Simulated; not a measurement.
# The cost of calculations on C5H10BP

C5H10BP (SMILES C=CC1CC1BP) has 17 atoms, and is taken here as neutral and with spin multiplicity 1. A run at the CCSD(T)/def2-SVP level (152 basis functions) finished in 30 s, on 4 threads of an Arm Neoverse V1.

Neighbour distances include: B–P 1.90 Å, C–C 1.34 to 1.56 Å, B–C 1.53 Å, P–H 1.42 Å. Single points, computed with an electronic-structure code. Each one ran with 4 threads of an Arm Neoverse V1.
- MP2 (def2-TZVPP, 368 functions; 11 frozen orbitals): 10 s; energy −561.69609 hartree, correlation energy −1.07940 hartree
- CCSD(T) (def2-SVP, 152 functions; 11 frozen orbitals): 30 s; energy −561.26265 hartree, correlation energy −0.99995 hartree

No cost ratio is given, since the runs differ in settings.

Another geometry was used too. Neighbour distances include: B–P 1.88 Å, C–C 1.32 to 1.54 Å, B–C 1.54 Å, P–H 1.38 Å. Single point, computed with an electronic-structure code. Settings: def2-SVP (152 functions); no search from other starts. r²SCAN-D4 took 2.0 s on 4 threads of an Arm Neoverse V1. Result: energy −562.25883 hartree.

The CCSD(T)/def2-SVP run was launched with `dft run input.yaml --threads 4 --pin off --max-ram 7830MiB --events-out events.jsonl --progress --plain --runs-dir runs`.

Times are wall-clock times, each measured once on a shared host, where other jobs can slow it. The program was a development build of December 2026, and later builds may differ in speed. Unless noted, its times include a search for a lower state from other starts. Results belong to these settings; their convergence is not shown here.
